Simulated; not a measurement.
# The cost of calculations on C2H5BrZn

C2H5BrZn has 9 atoms, and is taken here as neutral and with spin multiplicity 1. A run at the r²SCAN-D4/def2-SVP level (116 basis functions) finished in 1.9 s, on 2 threads of an Intel Xeon at 2.7 GHz. Every run below took under ten seconds.

Neighbour distances include: Zn–Br 2.80 Å, C–Br 2.03 Å, Zn–C 2.02 Å, C–C 1.51 Å. Single points, computed with an electronic-structure code. Hardware for each run: 2 threads of an Intel Xeon at 2.7 GHz.
- r²SCAN-D4 (def2-SVP, 116 functions; no search from other starts): 1.9 s; energy −4432.04765 hartree
- HF (STO-3G, 51 functions): 3.9 s; energy −4379.58935 hartree

No ratio is drawn from the two times, since the runs differ in settings.

The r²SCAN-D4/def2-SVP run was launched with `dft run input.yaml --threads 2 --pin off --max-ram 4350MiB --events-out events.jsonl --progress --plain --runs-dir runs`.

Each time is the wall time of a single run on a shared host, where other jobs can slow it. The program was a development build of December 2026, and later builds may differ in speed. Unless noted, its times include a search for a lower state from other starts. Results belong to these settings; their convergence is not shown here.
